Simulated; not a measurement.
# How long does r²SCAN take for CH2NaPSn?

CH2NaPSn has 6 atoms, and is taken here as neutral and with spin multiplicity 1. A run at the r²SCAN-D4/def2-SVP level (83 basis functions) finished in 1.5 s, on 2 threads of an Arm Neoverse V2. Every run below took under ten seconds.

Neighbour distances include: Na–Sn 2.89 Å, Sn–C 2.20 Å, C–P 1.57 Å, Sn–H 2.12 Å. Single points, computed with an electronic-structure code. Each run used 2 threads of an Arm Neoverse V2.
- r²SCAN-D4 (def2-SVP, 83 functions; no search from other starts; core potential): 1.5 s; energy −757.00038 hartree
- HF (STO-3G, 52 functions): 0.40 s; energy −6498.48183 hartree

No cost ratio is given, since the runs differ in settings.

The r²SCAN-D4/def2-SVP run was launched with `dft run input.yaml --threads 2 --pin off --max-ram 4350MiB --events-out events.jsonl --progress --plain --runs-dir runs`.

Each time is the wall time of a single run on a shared host, where other jobs can slow it. The times of the program are those of a development build of December 2026. Unless noted, its times include a search for a lower state from other starts. Results belong to these settings; their convergence is not shown here.
